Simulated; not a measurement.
The cost of calculations on C2H7AlO2

C2H7AlO2 (SMILES C[O][AlH][O]C) has 12 atoms, and is taken here as neutral and with spin multiplicity 1. A run at the CCSD(T)/def2-TZVPP level (264 basis functions) took 2.2 min, on 4 threads of an Arm Neoverse V2. Every run below took under five minutes.

Neighbour distances: Al–O 1.68 Å, C–O 1.39 Å, Al–H 1.56 Å, C–H 1.10 Å. Single points, run with an electronic-structure code. Each run used 4 threads of an Arm Neoverse V2.

Method      Basis                       Energy (hartree)  Correlation energy (hartree)  HOMO–LUMO gap (eV)  Dipole (D)  Wall time  Notes
BLYP-D4     def2-TZVPP (264 functions)  −473.43545        –                             5.60                –           1.6 s
revPBE-D4   def2-TZVPP (264 functions)  −473.37205        –                             5.63                –           1.6 s
B97M-V      def2-TZVPP (264 functions)  −473.38211        –                             6.18                –           7.5 s
r²SCAN-D4   def2-TZVPP (264 functions)  −473.33343        –                             6.33                1.91        4.1 s      also forces
HSE06-D4    def2-TZVPP (264 functions)  −473.09304        –                             7.16                –           2.5 s
PBE0-D4     def2-TZVPP (264 functions)  −473.11144        –                             7.93                –           2.4 s
r²SCANh-D4  def2-TZVPP (264 functions)  −473.31939        –                             7.17                –           4.0 s
B2PLYP      def2-TZVPP (264 functions)  −473.19808        –                             –                   –           4.1 s      9 frozen orbitals
MP2         def2-QZVPP (508 functions)  −472.63296        −0.96748                      –                   –           17 s       9 frozen orbitals
RPA@PBE     def2-TZVPP (264 functions)  −473.05472        −1.46802                      –                   –           5.5 s      9 frozen orbitals
CCSD(T)     def2-TZVPP (264 functions)  −472.61762        −0.97118                      –                   –           2.2 min    9 frozen orbitals

With matching settings and hardware, B2PLYP/def2-TZVPP took about 2.5 times as long as BLYP-D4/def2-TZVPP, RPA@PBE/def2-TZVPP about 3.3 times and CCSD(T)/def2-TZVPP about 79 times. No ratio to BLYP-D4/def2-TZVPP is drawn for r²SCAN-D4/def2-TZVPP or MP2/def2-QZVPP, since the runs differ in settings.

The CCSD(T)/def2-TZVPP run was launched with:
    dft run in.yaml --threads 4 --pin off --events-out ev --progress --plain --max-ram 10444MiB

Times are wall-clock times, each measured once on a host shared with other jobs, which makes it rough. The times of the program are those of a development build of December 2026. Unless noted, its times include a search for a lower state from other starts. Results belong to these settings; their convergence is not shown here.
